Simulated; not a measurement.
# Te4O: results and run times by method

The system is a crystal of composition Te4O. A run at the r²SCAN level (5 atoms, 10×10×4 k mesh) finished in 19 s, on 1 thread of an Intel Xeon 6975P-C (Granite Rapids).

Cell: 5 atoms, space group P4/mmm, edges of 3.196, 3.196 and 13.964 Å, angles of 90°, 28.53 Å³ per atom. Single points with forces and stress, run with an electronic-structure code. Settings: no spin polarisation.

| Method | Basis | k mesh | Gap (eV) | Pressure (GPa) | Largest force (eV/Å) | Wall time | Hardware |
| --- | --- | --- | --- | --- | --- | --- | --- |
| PBE | PAW, 420 eV | 6×6×2 | none | −0.1 | 0.197 | 0.99 s | 4 threads, Intel Xeon 6975P-C (Granite Rapids) |
| r²SCAN | PAW, 500 eV | 10×10×4 | none | −1.4 | 0.402 | 19 s | 1 thread, Intel Xeon 6975P-C (Granite Rapids) |

No cost ratio is given, since the runs differ in hardware and settings.

The r²SCAN run was launched with `dft run input.yaml --threads 1 --pin off --max-ram 2560MiB --backend cpu --events-out ev --progress --plain --runs-dir out`.

Times are wall-clock times, each measured once on a shared host, where other jobs can slow it. The program was a development build of December 2026, and later builds may differ in speed. Results belong to these settings; their convergence is not shown here.
